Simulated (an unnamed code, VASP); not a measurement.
# NdGa3 at 2 levels of theory: results, times and hardware

The system is a crystal of composition NdGa3. A run at the PBE0 level (4 atoms, 3×3×3 k mesh) finished in 55 min in VASP, with 1 MPI rank on an Intel Xeon.

Cell: 4 atoms, space group Pm-3m, edges of 4.334 Å, angles of 90°, 20.36 Å³ per atom. Single point with populations, run with VASP 6.6.1. Settings: plane waves to 520 eV with PAW (Ga_d, Nd); a 3×3×3 k mesh; spin-polarised. PBE0 took 55 min with 1 MPI rank on an Intel Xeon. Result: no gap, pressure 0.1 GPa, net moment 3.30 μB.

The time of PBE0 includes a first step with PBE, which took 37 s.

Another cell: 4 atoms, space group Pm-3m, edges of 4.379 Å, angles of 90°, 21.00 Å³ per atom. Single point with forces, stress and populations, computed with the unnamed code. Settings: plane waves to 420 eV with PAW; a 6×6×6 k mesh; no spin polarisation; PBE+U (U = 6 eV on Nd). Result: no gap, pressure −1.9 GPa.

Each step of the PBE0 run was launched with `mpirun -np 1 vasp_std > vasp.out`.

Each time is the wall time of a single run on a host shared with other jobs, which makes it rough. The 3×3×3 mesh is coarse, and a denser one would cost more. Some runs may not have reached the lowest state. The results hold for the settings shown, and need not be converged.
